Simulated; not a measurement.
# Pb4S3 at 3 levels of theory: results, times and hardware

Pb4S3 has 7 atoms, and is taken here as neutral and with spin multiplicity 3, which need not be its ground state. A run at the PBE0-D4/def2-SVP level (158 basis functions) took 27 s, on 4 threads of an Arm Neoverse V1.

Neighbour distances: Pb–Pb 3.38 Å, Pb–S 2.69 to 2.73 Å. Single points, computed with an electronic-structure code. Settings: def2-SVP (158 functions); unrestricted; no search from other starts; core potential. Hardware for each run: 4 threads of an Arm Neoverse V1.
- PBE-D4 (started from an earlier run): 16 s; energy −1965.60564 hartree
- r²SCAN-D4 (started from an earlier run): 42 s; energy −1966.25390 hartree
- PBE0-D4: 27 s; energy −1965.56222 hartree

No ratio to PBE-D4 is drawn for r²SCAN-D4 or PBE0-D4, because of different settings or a start from an earlier run.

The PBE0-D4 run was launched with `dft run in.yaml --threads 4 --pin off --events-out ev --progress --plain --max-ram 4787MiB`.

Each time is the wall time of a single run on a host shared with other jobs, which makes it rough. The program was a development build of December 2026, and later builds may differ in speed. Results belong to these settings; their convergence is not shown here.
